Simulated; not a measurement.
The cost of calculations on C3HF2NSe

C3HF2NSe (SMILES Fc1cc(F)[se]n1) has 8 atoms, and is taken here as neutral and with spin multiplicity 1. A run at the CCSD(T)/def2-SVP level (121 basis functions) took 35 s, on 2 threads of an Intel Xeon at 2.7 GHz.

Neighbour distances include: N–Se 1.83 Å, C–Se 1.89 Å, C–F 1.32 to 1.33 Å, C–N 1.29 Å. Single points, computed with an electronic-structure code. Each run used 2 threads of an Intel Xeon at 2.7 GHz.

Method   Basis                       Energy (hartree)  Correlation energy (hartree)  Wall time  Notes
MP2      def2-TZVPP (248 functions)  −2768.87597       −1.42142                      13 s       15 frozen orbitals
CCSD(T)  def2-SVP (121 functions)    −2767.89785       −1.19407                      35 s       15 frozen orbitals

No ratio is drawn from the two times, since the runs differ in settings.

Another geometry was used too. Neighbour distances include: N–Se 1.77 Å, C–Se 1.86 Å, C–F 1.32 to 1.33 Å, C–N 1.30 Å. Single point, run with an electronic-structure code. Settings: def2-SVP (121 functions); no search from other starts. r²SCAN-D4 took 2.2 s on 2 threads of an Intel Xeon at 2.7 GHz. Result: energy −2770.11614 hartree.

The CCSD(T)/def2-SVP run was launched with:
    dft run input.yaml --threads 2 --pin off --max-ram 4350MiB --events-out events.jsonl --progress --plain --runs-dir runs

Times are wall-clock times, each measured once on a shared host, where other jobs can slow it. The times of the program are those of a development build of December 2026. Unless noted, its times include a search for a lower state from other starts. The results hold for the settings shown, and need not be converged.
